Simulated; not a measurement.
# TeSe2: results and run times by method

TeSe2 has 3 atoms, and is taken here as neutral and with spin multiplicity 3, which need not be its ground state. A run at the MP2/def2-TZVP level (146 basis functions) needed 3.8 s, on 4 threads of an Arm Neoverse V1, building on an earlier run. Every run below took under a minute.

Neighbour distances: Te–Se 2.65 Å, Se–Se 2.47 Å. Single points, run with an electronic-structure code. Settings: def2-TZVP (146 functions); unrestricted; no search from other starts; core potential; started from an earlier run. Each one ran with 4 threads of an Arm Neoverse V1.

| Method | Energy (hartree) | Correlation energy (hartree) | Wall time | Notes |
| --- | --- | --- | --- | --- |
| LDA | −5063.90998 | – | 2.4 s |  |
| PBE-D4 | −5070.41460 | – | 4.9 s |  |
| r²SCAN-D4 | −5071.20862 | – | 13 s |  |
| HF | −5066.67357 | – | 3.2 s |  |
| B3LYP-D4 | −5071.28591 | – | 7.0 s |  |
| PBE0-D4 | −5070.56982 | – | 6.0 s |  |
| PBE-QIDH | −5069.75487 | – | 8.0 s | 22 frozen orbitals |
| MP2 | −5067.63920 | −0.96563 | 3.8 s | 22 frozen orbitals |

No ratio to PBE-D4 is drawn for the higher levels, because of a start from an earlier run.

The MP2 run was launched with `dft run in.yaml --threads 4 --pin off --events-out ev --progress --plain --max-ram 3916MiB`.

Each time is the wall time of a single run on a host shared with other jobs, which makes it rough. The program was a development build of December 2026, and later builds may differ in speed. The results hold for the settings shown, and need not be converged.
